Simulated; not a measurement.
What PBE and r²SCAN cost for Sr2Pd2Al

The system is a crystal of composition Sr2Pd2Al. A run at the r²SCAN level (5 atoms, 10×10×10 k mesh) took 39 s, on 1 thread of an Intel Xeon 6975P-C (Granite Rapids). Every run below took under five minutes.

Cell: 5 atoms, space group Immm, edges of 6.123 Å, angles of 139.1°, 121.5° and 73.8°, 25.06 Å³ per atom. Single points with forces and stress, run with an electronic-structure code. Settings: a 10×10×10 k mesh; no spin polarisation. Hardware for each run: 1 thread of an Intel Xeon 6975P-C (Granite Rapids).

Method  Basis        Gap (eV)  Pressure (GPa)  Largest force (eV/Å)  Wall time  Notes
PBE     PAW, 420 eV  none      0.0             0.001                 89 s       also bands on a path, DOS, Bader charges and populations
r²SCAN  PAW, 500 eV  none      −1.1            0.128                 39 s

No ratio is drawn from the two times, since the runs differ in settings.

The r²SCAN run was launched with:
    dft run input.yaml --threads 1 --pin off --max-ram 2560MiB --backend cpu --events-out ev --progress --plain --runs-dir out

Times are wall-clock times, each measured once on a shared host, where other jobs can slow it. The times of the program are those of a development build of December 2026. The results hold for the settings shown, and need not be converged.
